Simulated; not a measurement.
How long does CCSDT(Q) take for CFS?

CFS has 3 atoms, and is taken here as neutral and with spin multiplicity 2. A run at the CCSDT(Q)/cc-pVDZ level (46 basis functions) needed 3.1 min, on 1 thread of an AMD EPYC. Every run below took under five minutes.

Neighbour distances: C–S 1.57 Å, C–F 1.30 Å. Single points, computed with an electronic-structure code. Each one ran with 1 thread of an AMD EPYC.

Method    Basis                      Energy (hartree)  Correlation energy (hartree)  Dipole (D)  Wall time  Notes
PBE       cc-pVDZ (46 functions)     −535.75024        –                             –           2.0 s      unrestricted
r²SCAN    cc-pVDZ (46 functions)     −535.96960        –                             0.38        5.5 s      unrestricted; also forces
HF        cc-pVDZ (46 functions)     −534.76005        –                             –           2.7 s      unrestricted
B3LYP     cc-pVDZ (46 functions)     −536.07025        –                             –           3.2 s      unrestricted
BHLYP     cc-pVDZ (46 functions)     −535.99014        –                             –           3.9 s      unrestricted
HSE06     cc-pVDZ (46 functions)     −535.76378        –                             –           3.8 s      unrestricted
B2PLYP    cc-pVDZ (46 functions)     −535.80787        –                             –           4.0 s      7 frozen orbitals; unrestricted
MP2       def2-mTZVP (60 functions)  −535.23232        −0.42499                      –           4.5 s      7 frozen orbitals; unrestricted
RPA@PBE   cc-pVDZ (46 functions)     −535.38363        −0.65901                      –           2.9 s      7 frozen orbitals; unrestricted
CCSD(T)   cc-pVDZ (46 functions)     −535.21573        −0.46295                      –           20 s       7 frozen orbitals; restricted open-shell; also forces
CCSDT(Q)  cc-pVDZ (46 functions)     −535.21841        −0.45835                      –           3.1 min    7 frozen orbitals; unrestricted

No ratio to PBE/cc-pVDZ is drawn for the higher levels, because of different settings or searches for a lower state. ⟨S²⟩ of the unrestricted determinant reaches 0.95, against 0.75 for a pure spin state.

The CCSDT(Q)/cc-pVDZ run was launched with:
    dft run in.yaml --threads 1 --pin off --events-out ev --progress --plain --max-ram 2393MiB

Each time is the wall time of a single run on a host shared with other jobs, which makes it rough. The program was a development build of December 2026, and later builds may differ in speed. Unless noted, its times include a search for a lower state from other starts. Results belong to these settings; their convergence is not shown here.
